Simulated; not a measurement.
# The cost of calculations on CH6NSSb

CH6NSSb (SMILES NC[S][SbH2]) has 10 atoms, and is taken here as neutral and with spin multiplicity 3, which need not be its ground state. A run at the revPBE0-D4/x2c-TZVPPall level (248 basis functions) needed 43 s, on 4 threads of an Arm Neoverse V1. Every run below took under a minute.

Neighbour distances include: Sb–S 2.40 Å, C–S 1.86 Å, C–N 1.42 Å, Sb–H 1.72 Å. Single points with forces, computed with an electronic-structure code. Settings: unrestricted. Each one ran with 4 threads of an Arm Neoverse V1.

| Method | Basis | Energy (hartree) | Dipole (D) | Wall time | Notes |
| --- | --- | --- | --- | --- | --- |
| revPBE0-D4 | x2c-TZVPPall (248 functions) | −6976.36801 | 3.14 | 43 s | scalar-relativistic |
| r²SCANh-D3(BJ)-ATM | def2-TZVPD (230 functions) | −734.81065 | 3.62 | 39 s | core potential |

No cost ratio is given, since the runs differ in settings.

The revPBE0-D4/x2c-TZVPPall run was launched with `dft run in.yaml --threads 4 --pin off --events-out ev --progress --plain --max-ram 10444MiB`.

Times are wall-clock times, each measured once on a shared host, where other jobs can slow it. The times of the program are those of a development build of December 2026. Unless noted, its times include a search for a lower state from other starts. The results hold for the settings shown, and need not be converged.
